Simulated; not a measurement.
# How long does r²SCAN take for Ta3BN3?

The system is a crystal of composition Ta3BN3. A run at the r²SCAN level (7 atoms, 8×8×8 k mesh) took 14 s, on 1 thread of an Arm Neoverse V1. Every run below took under a minute.

Cell: 7 atoms, space group Pm-3m, edges of 4.352 Å, angles of 90°, 11.78 Å³ per atom. Single points with forces and stress, computed with an electronic-structure code. Settings: no spin polarisation. Each one ran with 1 thread of an Arm Neoverse V1.
- PBE (plane waves to 420 eV with PAW; 6×6×6 mesh): 3.2 s; no gap, pressure 0.0 GPa
- r²SCAN (plane waves to 500 eV with PAW; 8×8×8 mesh): 14 s; no gap, pressure −4.1 GPa

No ratio is drawn from the two times, since the runs differ in settings.

The r²SCAN run was launched with `dft run input.yaml --threads 1 --pin off --max-ram 2560MiB --backend cpu --events-out ev --progress --plain --runs-dir out`.

Times are wall-clock times, each measured once on a shared host, where other jobs can slow it. The program was a development build of December 2026, and later builds may differ in speed. Results belong to these settings; their convergence is not shown here.
